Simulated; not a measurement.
What PBE and CCSD(T) cost for C2H2ClF3

C2H2ClF3 has 8 atoms, and is taken here as neutral and with spin multiplicity 1. A run at the CCSD(T)/def2-TZVPP level (225 basis functions) needed 3.5 min, on 4 threads of an Arm Neoverse V1.

Neighbour distances: C–F 1.27 to 1.35 Å, C–C 1.42 Å, C–H 1.09 to 1.24 Å. No bond of normal length joins Cl and C2H2F3, which come within 1.78 Å. The geometry comes from a search for a transition state. Single points, computed with an electronic-structure code. Each run used 4 threads of an Arm Neoverse V1.

Method     Basis                       Energy (hartree)  Correlation energy (hartree)  HOMO–LUMO gap (eV)  Wall time  Notes
BLYP-D4    def2-TZVPP (225 functions)  −837.18297        –                             –                   1.9 s
PBE-D4     def2-TZVPP (225 functions)  −836.66765        –                             –                   2.0 s
B97M-V     def2-TZVPP (225 functions)  −836.99188        –                             –                   8.5 s
r²SCAN-D4  def2-TZVPP (225 functions)  −837.02752        –                             –                   4.4 s
HF         STO-3G (36 functions)       −824.50320        –                             –                   0.15 s
B3LYP-D4   def2-TZVPP (225 functions)  −837.24065        –                             –                   2.7 s
PBE0-D4    def2-TZVPP (225 functions)  −836.69464        –                             3.77                2.9 s
ωB97M-V    def2-TZVPP (225 functions)  −837.08890        –                             –                   9.0 s
B2PLYP     def2-TZVPP (225 functions)  −836.85584        –                             –                   5.5 s      10 frozen orbitals
MP2        def2-QZVPP (415 functions)  −836.17148        −1.37802                      –                   19 s       10 frozen orbitals
RPA@PBE    def2-TZVPP (225 functions)  −836.63254        −1.95939                      –                   6.5 s      10 frozen orbitals
CCSD(T)    def2-TZVPP (225 functions)  −836.10138        −1.33793                      –                   3.5 min    10 frozen orbitals

At the same numerical settings on the same kind of machine, B2PLYP/def2-TZVPP took about 2.7 times as long as PBE-D4/def2-TZVPP, RPA@PBE/def2-TZVPP about 3.2 times and CCSD(T)/def2-TZVPP about 100 times. No ratio to PBE-D4/def2-TZVPP is drawn for MP2/def2-QZVPP, since the runs differ in settings.

The CCSD(T)/def2-TZVPP run was launched with:
    dft run in.yaml --threads 4 --pin off --events-out ev --progress --plain --max-ram 9574MiB

Times are wall-clock times, each measured once on a host shared with other jobs, which makes it rough. The times of the program are those of a development build of December 2026. Unless noted, its times include a search for a lower state from other starts. The results hold for the settings shown, and need not be converged.
